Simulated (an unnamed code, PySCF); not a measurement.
# C2HO: results and run times by method

C2HO has 4 atoms, and is taken here with a charge of +1 and with spin multiplicity 3, which need not be its ground state. A run at the B3LYP-D3(BJ)/def2-TZVP level (99 basis functions) took 5.6 s in PySCF, on 1 thread of an Arm Neoverse N1.

Neighbour distances: C–O 1.23 Å, C–C 1.26 Å, O–H 0.99 Å. Single points, run with PySCF 2.14.0 (with in-house routines). Settings: def2-TZVP (99 functions); unrestricted; density fitting. Each one ran with 1 thread of an Arm Neoverse N1.
- LDA: 4.4 s; energy −150.26908 hartree
- BP86-D3(BJ): 4.9 s; energy −151.51959 hartree
- HF: 1.8 s; energy −150.71757 hartree
- B3LYP-D3(BJ): 5.6 s; energy −151.51915 hartree
- PBE0-D3(BJ): 27 s; energy −151.32992 hartree

On like hardware and at like settings, PBE0-D3(BJ) took about 6.1 times as long as LDA.

Another geometry was used too. Neighbour distances: C–O 1.21 Å, C–C 1.24 Å, O–H 1.00 Å. Single point, run with the unnamed code. Settings: def2-SVP (47 functions); unrestricted; no search from other starts. r²SCAN-D4 result: energy −151.24576 hartree.

The r²SCAN-D4/def2-SVP run was launched with `dft run input.yaml --threads 1 --pin off --max-ram 2610MiB --events-out events.jsonl --progress --plain --runs-dir runs`.

Each time is the wall time of a single run on a shared host, where other jobs can slow it. The unnamed code was a development build of December 2026. Results belong to these settings; their convergence is not shown here.
